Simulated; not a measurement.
# What PBE and r²SCAN cost for NaCrS2

The system is a crystal of composition NaCrS2. A relaxation of cell and atoms at the r²SCAN level (4 atoms, 9×9×9 k mesh) took 46 s, on 1 thread of an AMD EPYC 9R45 (Zen 5).

Starting cell: 4 atoms, space group R-3m, edges of 6.764 Å, angles of 30.6°, 17.81 Å³ per atom. Relaxations of cell and atoms, computed with an electronic-structure code. Further output: populations. Settings: a 9×9×9 k mesh; spin-polarised.

| Method | Basis | Relaxed volume (Å³/atom) | Gap (eV) | Net moment (μB) | Wall time | Hardware |
| --- | --- | --- | --- | --- | --- | --- |
| PBE | PAW, 420 eV | 18.09 | 1.17 | 3.00 | 67 s | 1 thread, Arm Neoverse V2 |
| r²SCAN | PAW, 500 eV | 17.86 | 1.78 | 3.00 | 46 s | 1 thread, AMD EPYC 9R45 (Zen 5) |

No cost ratio is given, since the runs differ in hardware and settings.

The r²SCAN run was launched with `dft run input.yaml --threads 1 --pin off --max-ram 2560MiB --backend cpu --events-out ev --progress --plain --runs-dir out`.

Times are wall-clock times, each measured once on a host shared with other jobs, which makes it rough. The program was a development build of December 2026, and later builds may differ in speed. With spin, its times can include a search for a lower state. Gaps are read on the k mesh, which can miss the band edges. Some runs may not have reached the lowest state. Results belong to these settings; their convergence is not shown here.
